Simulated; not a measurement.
# SiNH3O2: results and run times by method

SiNH3O2 has 7 atoms, and is taken here as neutral and with spin multiplicity 1. A run at the CCSD(T)/def2-TZVPP level (177 basis functions) needed 33 s, on 4 threads of an Intel Xeon at 2.5 GHz. Every run below took under a minute.

Neighbour distances: Si–O 1.62 Å, Si–N 1.58 Å, O–H 0.96 Å, N–H 1.01 Å. The geometry need not be a minimum. Single points, run with an electronic-structure code. Each run used 4 threads of an Intel Xeon at 2.5 GHz.

| Method | Basis | Energy (hartree) | Correlation energy (hartree) | HOMO–LUMO gap (eV) | Wall time | Notes |
| --- | --- | --- | --- | --- | --- | --- |
| LDA | def2-TZVPP (177 functions) | −494.00893 | – | – | 1.8 s |  |
| PBE-D4 | def2-TZVPP (177 functions) | −496.31752 | – | – | 2.7 s |  |
| B97M-V | def2-TZVPP (177 functions) | −496.55403 | – | – | 6.5 s |  |
| r²SCAN-D4 | def2-TZVPP (177 functions) | −496.55857 | – | – | 3.7 s |  |
| B3LYP-D4 | def2-TZVPP (177 functions) | −496.71282 | – | – | 3.2 s |  |
| PBE0-D4 | def2-TZVPP (177 functions) | −496.34025 | – | 6.59 | 3.0 s |  |
| ωB97M-V | def2-TZVPP (177 functions) | −496.60738 | – | – | 8.1 s |  |
| PBE-QIDH | def2-TZVPP (177 functions) | −496.22650 | – | – | 6.0 s | 8 frozen orbitals |
| MP2 | def2-QZVPP (331 functions) | −495.92464 | −0.86262 | – | 16 s | 8 frozen orbitals |
| RPA@PBE | def2-TZVPP (177 functions) | −496.21986 | −1.22858 | – | 7.0 s | 8 frozen orbitals |
| CCSD(T) | def2-TZVPP (177 functions) | −495.88200 | −0.83996 | – | 33 s | 8 frozen orbitals |

On like hardware and at like settings, PBE-QIDH/def2-TZVPP took about 2.2 times as long as PBE-D4/def2-TZVPP, RPA@PBE/def2-TZVPP about 2.6 times and CCSD(T)/def2-TZVPP about 12 times. No ratio to PBE-D4/def2-TZVPP is drawn for MP2/def2-QZVPP, since the runs differ in settings.

The CCSD(T)/def2-TZVPP run was launched with `dft run in.yaml --threads 4 --pin off --events-out ev --progress --plain --max-ram 9574MiB`.

Each time is the wall time of a single run on a shared host, where other jobs can slow it. The program was a development build of December 2026, and later builds may differ in speed. Unless noted, its times include a search for a lower state from other starts. Results belong to these settings; their convergence is not shown here.
